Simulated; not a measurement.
# C4H6FN: results and run times by method

C4H6FN (SMILES C=CC(N)=CF) has 12 atoms, and is taken here as neutral and with spin multiplicity 1. A run at the r²SCAN-D4/def2-SVP level (114 basis functions) took 2.1 s, on 2 threads of an Arm Neoverse V2.

Neighbour distances include: C–F 1.36 Å, C–N 1.38 Å, C–C 1.33 to 1.46 Å, N–H 1.01 Å. Single points, run with an electronic-structure code. Each run used 2 threads of an Arm Neoverse V2.

| Method | Basis | Energy (hartree) | HOMO–LUMO gap (eV) | Wall time | Notes |
| --- | --- | --- | --- | --- | --- |
| r²SCAN-D4 | def2-SVP (114 functions) | −310.18217 | 3.69 | 2.1 s | no search from other starts |
| HF | STO-3G (36 functions) | −304.78889 | – | 0.16 s |  |

No ratio is drawn from the two times, since the runs differ in settings.

The r²SCAN-D4/def2-SVP run was launched with `dft run input.yaml --threads 2 --pin off --max-ram 5220MiB --events-out events.jsonl --progress --plain --runs-dir runs`.

Each time is the wall time of a single run on a shared host, where other jobs can slow it. The times of the program are those of a development build of December 2026. Unless noted, its times include a search for a lower state from other starts. The results hold for the settings shown, and need not be converged.
